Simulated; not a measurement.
# What PBEsol and r²SCAN cost for CaPdF4

The system is a crystal of composition CaPdF4. A relaxation of cell and atoms at the r²SCAN+rVV10 level (6 atoms, 6×6×6 k mesh) needed 2.7 min, on 2 threads of an Intel Xeon at 2.5 GHz (Skylake/Cascade Lake). Every run below took under five minutes.

Starting cell: 6 atoms, space group I-4m2, edges of 4.838 Å, angles of 108.9°, 108.9° and 110.6°, 14.52 Å³ per atom. Relaxation of cell and atoms, run with an electronic-structure code. Settings: plane waves to 500 eV with PAW; a 6×6×6 k mesh; no spin polarisation. r²SCAN+rVV10 took 2.7 min on 2 threads of an Intel Xeon at 2.5 GHz (Skylake/Cascade Lake). Result: relaxed volume 14.20 Å³/atom, gap 2.14 eV.

Starting cell: 6 atoms, space group I-4, edges of 4.961 Å, angles of 123.8°, 123.8° and 83.5°, 13.46 Å³ per atom. Relaxation of cell and atoms, run with an electronic-structure code. Settings: plane waves to 420 eV with PAW; a 6×6×6 k mesh; no spin polarisation. PBEsol took 51 s on 2 threads of an Intel Xeon 6975P-C (Granite Rapids). Result: relaxed volume 14.52 Å³/atom, gap 1.82 eV.

The r²SCAN+rVV10 run was launched with `dft run input.yaml --threads 2 --pin off --max-ram 2211MiB --backend cpu --events-out ev --progress --plain --runs-dir out`.

Times are wall-clock times, each measured once on a host shared with other jobs, which makes it rough. The program was a development build of December 2026, and later builds may differ in speed. Gaps are read on the k mesh, which can miss the band edges. The results hold for the settings shown, and need not be converged.
